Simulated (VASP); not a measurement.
# What PBE and r²SCAN cost for AuBi

The system is a crystal of composition AuBi. A run at the r²SCAN level (2 atoms, 11×11×11 k mesh) finished in 3.0 min in VASP, with 1 MPI rank on an Intel Xeon. Every run below took under five minutes.

Cell: 2 atoms, space group F-43m, edges of 4.566 Å, angles of 60°, 33.65 Å³ per atom. Single points, computed with VASP 6.6.1. Settings: an 11×11×11 k mesh; no spin polarisation. Each one ran with 1 MPI rank on an Intel Xeon.

| Method | Basis | Gap (eV) | Pressure (GPa) | Wall time |
| --- | --- | --- | --- | --- |
| PBE | PAW (Au, Bi_d), 500 eV | none | −0.1 | 54 s |
| PBEsol | PAW (Au, Bi_d), 500 eV | none | −2.9 | 45 s |
| r²SCAN | PAW (Au, Bi_d), 550 eV | none | −1.9 | 3.0 min |

No ratio to PBE is drawn for r²SCAN, since the runs differ in settings. The time of r²SCAN includes a first step with PBE, which took 44 s.

Each step of the r²SCAN run was launched with `mpirun -np 1 vasp_std > vasp.out`.

Each time is the wall time of a single run on a host shared with other jobs, which makes it rough. Results belong to these settings; their convergence is not shown here.
